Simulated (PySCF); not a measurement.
# C19H23OP at 2 levels of theory: results, times and hardware

C19H23OP (SMILES Cc1cccc(C=Cc2ccc(C)c(C)c2P(C)(C)=O)c1) has 44 atoms, and is taken here as neutral and with spin multiplicity 1. An NMR calculation at the PBE0/pcSseg-2 level (1085 basis functions) took 3.8 min in PySCF, on 4 threads of an Arm Neoverse V1. Every run below took under five minutes.

Neighbour distances: P–O 1.50 Å, C–P 1.82 to 1.85 Å, C–C 1.35 to 1.50 Å, C–H 1.09 to 1.10 Å. NMR calculations, run with PySCF 2.14.0 (with in-house routines). Settings: pcSseg-2 (1085 functions); density fitting. Each one ran with 4 threads of an Arm Neoverse V1.
- KT3: 1.7 min; mean C shielding 79.1 ppm, mean H shielding 27.38 ppm, HOMO–LUMO gap 2.92 eV
- PBE0: 3.8 min; mean C shielding 73.1 ppm, mean H shielding 27.15 ppm, HOMO–LUMO gap 4.49 eV

No cost ratio is given, since the runs differ in settings.

Times are wall-clock times, each measured once on a shared host, where other jobs can slow it. The results hold for the settings shown, and need not be converged.
